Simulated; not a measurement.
# Na3Sb: results and run times by method

Na3Sb has 4 atoms, and is taken here as neutral and with spin multiplicity 3, which need not be its ground state. A run at the RPA@PBE/def2-TZVP level (146 basis functions) finished in 4.9 s, on 4 threads of an Arm Neoverse V2, building on an earlier run. Every run below took under a minute.

Neighbour distances: Na–Sb 2.92 Å. Single points, computed with an electronic-structure code. Settings: unrestricted; no search from other starts. Hardware for each run: 4 threads of an Arm Neoverse V2.

| Method | Basis | Energy (hartree) | Correlation energy (hartree) | Wall time | Notes |
| --- | --- | --- | --- | --- | --- |
| PBE-D4 | def2-TZVP (146 functions) | −726.81765 | – | 2.3 s | core potential; started from an earlier run |
| revPBE-D4 | def2-TZVP (146 functions) | −727.09393 | – | 2.5 s | core potential; started from an earlier run |
| r²SCAN-D4 | def2-TZVP (146 functions) | −727.16694 | – | 7.0 s | core potential; started from an earlier run |
| HF | STO-3G (54 functions) | −6730.66544 | – | 0.50 s |  |
| BHLYP-D4 | def2-TZVP (146 functions) | −727.07645 | – | 4.6 s | core potential; started from an earlier run |
| PBE0-D4 | def2-TZVP (146 functions) | −726.86917 | – | 3.6 s | core potential; started from an earlier run |
| ωB97X-V | def2-TZVP (146 functions) | −727.01791 | – | 30 s | core potential; started from an earlier run |
| B2PLYP | def2-TZVP (146 functions) | −726.74498 | – | 4.5 s | 7 frozen orbitals; core potential; started from an earlier run |
| MP2 | def2-TZVP (146 functions) | −725.71186 | −0.84274 | 2.5 s | 7 frozen orbitals; core potential; started from an earlier run |
| RPA@PBE | def2-TZVP (146 functions) | −726.07473 | −1.23574 | 4.9 s | 7 frozen orbitals; core potential; started from an earlier run |

No ratio to PBE-D4/def2-TZVP is drawn for the higher levels, because of a start from an earlier run.

The RPA@PBE/def2-TZVP run was launched with `dft run in.yaml --threads 4 --pin off --events-out ev --progress --plain --max-ram 3916MiB`.

Each time is the wall time of a single run on a shared host, where other jobs can slow it. The program was a development build of December 2026, and later builds may differ in speed. Results belong to these settings; their convergence is not shown here.
